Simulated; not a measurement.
# NaBa3 at 2 levels of theory: results, times and hardware

The system is a crystal of composition NaBa3. A relaxation of cell and atoms at the r²SCAN level (4 atoms, 12×12×8 k mesh) finished in 5.6 min, on 1 thread of a virtual AMD Turin (Zen 5). Every run below took under ten minutes.

Starting cell: 4 atoms, space group P6/mmm, edges of 6.208, 6.208 and 6.551 Å, angles of 90°, 90° and 120°, 54.66 Å³ per atom. Relaxations of cell and atoms, run with an electronic-structure code. Settings: a 12×12×8 k mesh; no spin polarisation.
- PBE (plane waves to 420 eV with PAW; also fields on a grid): 6.9 min on 1 thread of an Arm Neoverse V1; relaxed volume 71.73 Å³/atom, no gap
- r²SCAN (plane waves to 500 eV with PAW): 5.6 min on 1 thread of a virtual AMD Turin (Zen 5); relaxed volume 72.35 Å³/atom, no gap

No ratio is drawn from the two times, since the runs differ in hardware and settings.

The r²SCAN run was launched with `dft run input.yaml --threads 1 --pin off --max-ram 3072MiB --backend cpu --events-out ev --progress --plain --runs-dir out`.

Each time is the wall time of a single run on a shared host, where other jobs can slow it. The program was a development build of December 2026, and later builds may differ in speed. Results belong to these settings; their convergence is not shown here.
